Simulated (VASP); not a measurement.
Timings for HfCo3Si2: PBE and r²SCAN

The system is a crystal of composition HfCo3Si2. A run at the r²SCAN level (6 atoms, 4×4×5 shifted k mesh) took 3.7 min in VASP, with 1 MPI rank on an Intel Xeon Platinum 8375C (Ice Lake). Every run below took under five minutes.

Cell: 6 atoms, space group P6/mmm, edges of 5.217, 5.217 and 3.273 Å, angles of 90°, 90° and 60°, 12.86 Å³ per atom. Single point with forces, stress and fields on a grid, run with VASP 6.6.1. Settings: plane waves to 600 eV with PAW (Co, Hf_pv, Si); an 8×8×10 k mesh; no spin polarisation. PBE+U (U = 5.41 eV on Co) took 4.6 min with 1 MPI rank on an Intel Xeon Platinum 8488C (Sapphire Rapids). Result: no gap, pressure −5.6 GPa.

Another cell: 6 atoms, space group P6/mmm, edges of 5.280, 5.280 and 3.312 Å, angles of 90°, 90° and 60°, 13.32 Å³ per atom. Single point with forces and stress, run with VASP 6.6.1. Settings: plane waves to 520 eV with PAW (Co, Hf_pv, Si); a 4×4×5 shifted k mesh; no spin polarisation. r²SCAN took 3.7 min with 1 MPI rank on an Intel Xeon Platinum 8375C (Ice Lake). Result: no gap, pressure −9.7 GPa.

The time of r²SCAN includes a first step with PBE, which took 56 s.

Each step of the r²SCAN run was launched with:
    mpirun -np 1 vasp_std > vasp.out

Times are wall-clock times, each measured once on a shared host, where other jobs can slow it. The results hold for the settings shown, and need not be converged.
